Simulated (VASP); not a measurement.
# Timings for Cs3Sc: PBE and r²SCAN

The system is a crystal of composition Cs3Sc. A run at the r²SCAN level (4 atoms, 6×6×6 k mesh) finished in 18 min in VASP, with 1 MPI rank on an AMD EPYC (Zen 5).

Starting cell: 4 atoms, space group Pm-3m, edges of 6.751 Å, angles of 90°, 76.93 Å³ per atom. Relaxation of cell and atoms, computed with VASP 6.6.1. Further output: populations. Settings: plane waves to 500 eV with PAW (Cs_sv, Sc_sv); an 8×8×8 k mesh; spin-polarised. PBE took 3.8 h with 1 MPI rank on an AMD EPYC (Zen 5). Result: relaxed volume 77.06 Å³/atom, no gap, net moment 1.98 μB.

Another cell: 4 atoms, space group Pm-3m, edges of 6.716 Å, angles of 90°, 75.74 Å³ per atom. Single point, computed with VASP 6.6.1. Settings: plane waves to 550 eV with PAW (Cs_sv, Sc_sv); a 6×6×6 k mesh; no spin polarisation. r²SCAN took 18 min with 1 MPI rank on an AMD EPYC (Zen 5). Result: no gap, pressure 0.0 GPa.

The time of r²SCAN includes a first step with PBE, which took 2.5 min.

Each step of the r²SCAN run was launched with `mpirun -np 1 vasp_std > vasp.out`.

Times are wall-clock times, each measured once on a shared host, where other jobs can slow it. The results hold for the settings shown, and need not be converged.
